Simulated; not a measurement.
# GeH3SO: results and run times by method

GeH3SO has 6 atoms, and is taken here with a charge of −1 and with spin multiplicity 1. A run at the CCSD(T)/def2-TZVPPD level (196 basis functions) finished in 94 s, on 2 threads of an Arm Neoverse V1. Every run below took under five minutes.

Neighbour distances: Ge–S 2.45 Å, Ge–O 1.67 Å, S–H 1.34 Å, H–H 0.75 Å. No bond of normal length joins GeHSO and H2, which come within 2.94 Å. Single points, computed with an electronic-structure code. Settings: def2-TZVPPD (196 functions). Hardware for each run: 2 threads of an Arm Neoverse V1.

| Method | Energy (hartree) | Correlation energy (hartree) | HOMO–LUMO gap (eV) | Wall time | Notes |
| --- | --- | --- | --- | --- | --- |
| PBE-D4 | −2551.78128 | – | – | 2.3 s |  |
| r²SCAN-D4 | −2552.26326 | – | – | 4.9 s |  |
| B3LYP-D4 | −2552.41832 | – | – | 3.8 s |  |
| PBE0-D4 | −2551.85104 | – | 4.56 | 3.6 s |  |
| ωB97M-V | −2552.16873 | – | – | 11 s |  |
| CCSD(T) | −2550.34053 | −0.76232 | – | 94 s | 15 frozen orbitals |

With matching settings and hardware, r²SCAN-D4 took about 2.1 times as long as PBE-D4, ωB97M-V about 4.8 times and CCSD(T) about 40 times.

The CCSD(T) run was launched with `dft run in.yaml --threads 2 --pin off --events-out ev --progress --plain --max-ram 4352MiB`.

Times are wall-clock times, each measured once on a shared host, where other jobs can slow it. The times of the program are those of a development build of December 2026. Unless noted, its times include a search for a lower state from other starts. The results hold for the settings shown, and need not be converged.
